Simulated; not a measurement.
# How long does PBE0 take for Rb2H3?

Rb2H3 has 5 atoms, and is taken here with a charge of −1 and with spin multiplicity 3, which need not be its ground state. A run at the PBE0-D4/def2-TZVPD level (93 basis functions) finished in 2.0 s, on 4 threads of an Arm Neoverse V1. Every run below took under ten seconds.

Neighbour distances: Rb–Rb 4.27 Å, Rb–H 2.62 to 3.10 Å, H–H 0.75 Å. Single points, computed with an electronic-structure code. Settings: def2-TZVPD (93 functions); unrestricted; no search from other starts; core potential. Hardware for each run: 4 threads of an Arm Neoverse V1.

| Method | Energy (hartree) | Wall time | Notes |
| --- | --- | --- | --- |
| PBE-D4 | −49.94497 | 1.8 s | started from an earlier run |
| r²SCAN-D4 | −49.97065 | 3.5 s | started from an earlier run |
| PBE0-D4 | −49.94533 | 2.0 s |  |

No ratio to PBE-D4 is drawn for r²SCAN-D4 or PBE0-D4, because of different settings or a start from an earlier run. The highest filled level lies above zero in at least one run, where the extra charge is then held only by the finite basis.

The PBE0-D4 run was launched with `dft run in.yaml --threads 4 --pin off --events-out ev --progress --plain --max-ram 3916MiB`.

Times are wall-clock times, each measured once on a shared host, where other jobs can slow it. The program was a development build of December 2026, and later builds may differ in speed. Results belong to these settings; their convergence is not shown here.
